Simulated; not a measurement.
# Timings for C6H9GaO3S6: PBE, B3LYP and more

C6H9GaO3S6 has 25 atoms, and is taken here with a charge of +1 and with spin multiplicity 2. A run at the B3LYP-D4/def2-TZVP level (603 basis functions) finished in 8.5 s, on one NVIDIA H100 GPU and 2 threads of an AMD EPYC 7R13 (Zen 3), building on an earlier run. Every run below took under a minute.

Neighbour distances: Ga–S 2.42 to 2.48 Å, C–S 1.71 Å, C–O 1.32 to 1.43 Å, C–H 1.10 Å. Single points, run with an electronic-structure code. Settings: def2-TZVP (603 functions); unrestricted; no search from other starts; density fitting. Hardware for each run: one NVIDIA H100 GPU and 2 threads of an AMD EPYC 7R13 (Zen 3).
- PBE-D4 (started from an earlier run): 8.5 s; energy −4772.04744 hartree
- B3LYP-D4 (started from an earlier run): 8.5 s; energy −4774.01647 hartree
- PBE0-D4: 13 s; energy −4772.25263 hartree

No ratio to PBE-D4 is drawn for B3LYP-D4 or PBE0-D4, because of different settings or a start from an earlier run.

The B3LYP-D4 run was launched with `dft run in.yaml --threads 2 --pin off --events-out ev --progress --plain --max-ram 20480MiB --backend cuda --devices 0, --max-vram 18GiB`.

Times are wall-clock times, each measured once on a host shared with other jobs, which makes it rough. Other jobs may have used the GPU too. The program was a development build of December 2026, and later builds may differ in speed. The results hold for the settings shown, and need not be converged.
